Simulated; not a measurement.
# The cost of calculations on C2H5O

C2H5O has 8 atoms, and is taken here with a charge of +1 and with spin multiplicity 1. A run at the CCSD(T)/def2-QZVPP level (318 basis functions) needed 17 min, on 4 threads of an Intel Xeon at 2.5 GHz (Skylake/Cascade Lake).

Neighbour distances: C–O 1.11 Å, C–C 1.42 Å, C–H 1.10 Å, H–H 0.75 Å. No bond of normal length joins C2H3O and H2, which come within 2.64 Å. Single points, computed with an electronic-structure code. Each run used 4 threads of an Intel Xeon at 2.5 GHz (Skylake/Cascade Lake).

| Method | Basis | Energy (hartree) | Correlation energy (hartree) | Wall time | Notes |
| --- | --- | --- | --- | --- | --- |
| LDA | def2-TZVPP | −152.85602 | – | 1.2 s |  |
| PBE-D4 | def2-TZVPP | −153.97842 | – | 1.7 s |  |
| r²SCAN-D4 | def2-TZVPP | −154.07673 | – | 2.8 s |  |
| B3LYP-D4 | def2-TZVPP | −154.17485 | – | 2.1 s |  |
| PBE0-D4 | def2-SVP (67 functions) | −153.80055 | – | 0.94 s |  |
| ωB97M-V | def2-TZVPP | −154.09465 | – | 4.6 s |  |
| B2PLYP | def2-TZVPP | −154.04425 | – | 3.6 s | 3 frozen orbitals |
| CCSD(T) | def2-TZVPP | −153.86388 | −0.60599 | 17 s | 3 frozen orbitals |
| CCSD(T) | def2-QZVPP (318 functions) | −153.90554 | −0.63992 | 17 min | 3 frozen orbitals |

At the same numerical settings on the same kind of machine, ωB97M-V/def2-TZVPP took about 2.8 times as long as PBE-D4/def2-TZVPP, B2PLYP/def2-TZVPP about 2.2 times and CCSD(T)/def2-TZVPP about 10 times. No ratio to PBE-D4/def2-TZVPP is drawn for PBE0-D4/def2-SVP or CCSD(T)/def2-QZVPP, since the runs differ in settings.

The CCSD(T)/def2-QZVPP run was launched with `dft run input.yaml --threads 4 --pin off --max-ram 10240MiB --backend cpu --events-out ev --progress --plain --runs-dir out`.

Each time is the wall time of a single run on a host shared with other jobs, which makes it rough. The times of the program are those of a development build of December 2026. Unless noted, its times include a search for a lower state from other starts. The results hold for the settings shown, and need not be converged.
